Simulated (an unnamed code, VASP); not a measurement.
# What LDA and r²SCAN cost for In3Bi

The system is a crystal of composition In3Bi. A run at the r²SCAN level (16 atoms, 2×2×3 shifted k mesh) needed 9.4 min in VASP, with 1 MPI rank on an Intel Xeon 6975P-C (Granite Rapids).

Cell: 16 atoms, space group Pm-3m, edges of 9.702, 9.702 and 4.851 Å, angles of 90°, 28.53 Å³ per atom. Single points, run with VASP 6.6.1. Settings: no spin polarisation.
- LDA (plane waves to 500 eV with PAW (Bi_d, In_d); 2×2×4 mesh): 7.5 min with 1 MPI rank on an Intel Xeon; no gap, pressure −3.4 GPa
- r²SCAN (plane waves to 550 eV with PAW (Bi_d, In_d); 2×2×3 shifted mesh): 9.4 min with 1 MPI rank on an Intel Xeon 6975P-C (Granite Rapids); no gap, pressure −0.1 GPa

No cost ratio is given, since the runs differ in hardware and settings. The time of r²SCAN includes a first step with PBE, which took 2.1 min. A busy host probably lengthened the run of r²SCAN.

Starting cell: 4 atoms, space group Pm-3m, edges of 4.396 Å, angles of 90°, 21.24 Å³ per atom. Relaxation of cell and atoms, computed with the unnamed code. Settings: plane waves to 500 eV with PAW; a 4×4×4 k mesh; no spin polarisation; r²SCAN. Result: relaxed volume 27.16 Å³/atom, no gap.

Each step of the r²SCAN (VASP) run was launched with `mpirun -np 1 vasp_std > vasp.out`.

Times are wall-clock times, each measured once on a shared host, where other jobs can slow it. The results hold for the settings shown, and need not be converged.
